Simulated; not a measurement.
The cost of calculations on C4H9N3Si

C4H9N3Si (SMILES N[SiH2]Cc1cn[nH]c1) has 17 atoms, and is taken here as neutral and with spin multiplicity 1. A run at the CCSD(T)/def2-SVP level (161 basis functions) needed 56 s, on 4 threads of an Arm Neoverse V1. Every run below took under a minute.

Neighbour distances include: Si–N 1.74 Å, Si–C 1.89 Å, N–N 1.33 Å, C–N 1.33 to 1.36 Å. Single points, run with an electronic-structure code. Each run used 4 threads of an Arm Neoverse V1.

Method   Basis                       Energy (hartree)  Correlation energy (hartree)  Wall time  Notes
MP2      def2-TZVPP (385 functions)  −610.52540        −1.39661                      14 s       12 frozen orbitals
CCSD(T)  def2-SVP (161 functions)    −609.89722        −1.23704                      56 s       12 frozen orbitals

No cost ratio is given, since the runs differ in settings.

Another geometry was used too. Neighbour distances include: Si–N 1.72 Å, Si–C 1.91 Å, N–N 1.33 Å, C–N 1.32 to 1.35 Å. Single point, run with an electronic-structure code. Settings: def2-SVP (161 functions); no search from other starts. r²SCAN-D4 took 2.5 s on 4 threads of an Arm Neoverse V1. Result: energy −611.06145 hartree.

The CCSD(T)/def2-SVP run was launched with:
    dft run input.yaml --threads 4 --pin off --max-ram 7830MiB --events-out events.jsonl --progress --plain --runs-dir runs

Times are wall-clock times, each measured once on a host shared with other jobs, which makes it rough. The program was a development build of December 2026, and later builds may differ in speed. Unless noted, its times include a search for a lower state from other starts. The results hold for the settings shown, and need not be converged.
